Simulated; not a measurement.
# Timings for EuHg2: PBE, r²SCAN and more

The system is a crystal of composition EuHg2. A relaxation of cell and atoms at the r²SCAN level (3 atoms, 6×6×4 k mesh) needed 28 s, on 8 threads of an Intel Xeon Platinum 8488C (Sapphire Rapids).

Starting cell: 3 atoms, space group P6/mmm, edges of 4.403, 4.403 and 4.768 Å, angles of 90°, 90° and 120°, 26.68 Å³ per atom. Relaxations of cell and atoms, computed with an electronic-structure code. Further output: populations. Settings: a 6×6×4 k mesh; spin-polarised.
- PBE (plane waves to 420 eV with PAW): 15 s on 8 threads of an Arm Neoverse V2; relaxed volume 26.76 Å³/atom, no gap, net moment 7.06 μB
- PBEsol (plane waves to 420 eV with PAW): 17 s on 8 threads of an AMD EPYC 7R32 (Zen 2); relaxed volume 24.46 Å³/atom, no gap, net moment 7.03 μB
- r²SCAN (plane waves to 500 eV with PAW): 28 s on 8 threads of an Intel Xeon Platinum 8488C (Sapphire Rapids); relaxed volume 25.91 Å³/atom, no gap, net moment 7.07 μB

No ratio to PBE is drawn for r²SCAN, since the runs differ in hardware and settings.

The r²SCAN run was launched with `dft run input.yaml --threads 8 --pin off --max-ram 14336MiB --backend cpu --events-out ev --progress --plain --runs-dir out`.

Times are wall-clock times, each measured once on a host shared with other jobs, which makes it rough. The program was a development build of December 2026, and later builds may differ in speed. With spin, its times can include a search for a lower state. Some runs may not have reached the lowest state. The results hold for the settings shown, and need not be converged.
